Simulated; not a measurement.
# C2H5AlO at 2 levels of theory: results, times and hardware

C2H5AlO (SMILES [CH2][O][Al+][CH3]) has 9 atoms, and is taken here with a charge of +1 and with spin multiplicity 2. A run at the r²SCAN-D4/def2-SVP level (85 basis functions) finished in 2.3 s, on 2 threads of an Arm Neoverse V1. Every run below took under ten seconds.

Neighbour distances: Al–O 1.69 Å, Al–C 1.97 Å, C–O 1.31 Å, C–H 1.08 to 1.10 Å. Single points, run with an electronic-structure code. Settings: unrestricted. Hardware for each run: 2 threads of an Arm Neoverse V1.
- r²SCAN-D4 (def2-SVP, 85 functions; no search from other starts): 2.3 s; energy −396.27269 hartree
- HF (STO-3G, 29 functions): 0.18 s; energy −390.39986 hartree

No cost ratio is given, since the runs differ in settings.

The r²SCAN-D4/def2-SVP run was launched with `dft run input.yaml --threads 2 --pin off --max-ram 4350MiB --events-out events.jsonl --progress --plain --runs-dir runs`.

Times are wall-clock times, each measured once on a host shared with other jobs, which makes it rough. The program was a development build of December 2026, and later builds may differ in speed. Unless noted, its times include a search for a lower state from other starts. Results belong to these settings; their convergence is not shown here.
